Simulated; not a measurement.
# What r²SCAN and CCSD(T) cost for CH3AlFSi

CH3AlFSi (SMILES [F][Al][CH]=[SiH2]) has 7 atoms, and is taken here as neutral and with spin multiplicity 2. A run at the CCSD(T)/def2-SVP level (79 basis functions) needed 15 s, on 1 thread of an Intel Xeon Platinum 8259CL (Cascade Lake). Every run below took under a minute.

Neighbour distances include: Al–F 1.68 Å, Si–C 1.72 Å, Al–C 1.93 Å, Si–H 1.48 to 1.49 Å. Single points, run with an electronic-structure code. Settings: unrestricted. Each one ran with 1 thread of an Intel Xeon Platinum 8259CL (Cascade Lake).

| Method | Basis | Energy (hartree) | Correlation energy (hartree) | Wall time | Notes |
| --- | --- | --- | --- | --- | --- |
| MP2 | def2-TZVPP (188 functions) | −670.56910 | −0.58392 | 23 s | 12 frozen orbitals |
| CCSD(T) | def2-SVP (79 functions) | −670.12766 | −0.50460 | 15 s | 12 frozen orbitals |

No cost ratio is given, since the runs differ in settings.

Another geometry was used too. Neighbour distances include: Al–F 1.68 Å, Si–C 1.77 Å, Al–C 1.98 Å, Si–H 1.46 to 1.47 Å. Single point, computed with an electronic-structure code. Settings: def2-SVP (79 functions); unrestricted; no search from other starts. r²SCAN-D4 took 4.5 s on 1 thread of an Intel Xeon Platinum 8259CL (Cascade Lake). Result: energy −671.25674 hartree.

The CCSD(T)/def2-SVP run was launched with `dft run input.yaml --threads 1 --pin off --max-ram 2610MiB --events-out events.jsonl --progress --plain --runs-dir runs`.

Each time is the wall time of a single run on a shared host, where other jobs can slow it. The times of the program are those of a development build of December 2026. Unless noted, its times include a search for a lower state from other starts. The results hold for the settings shown, and need not be converged.
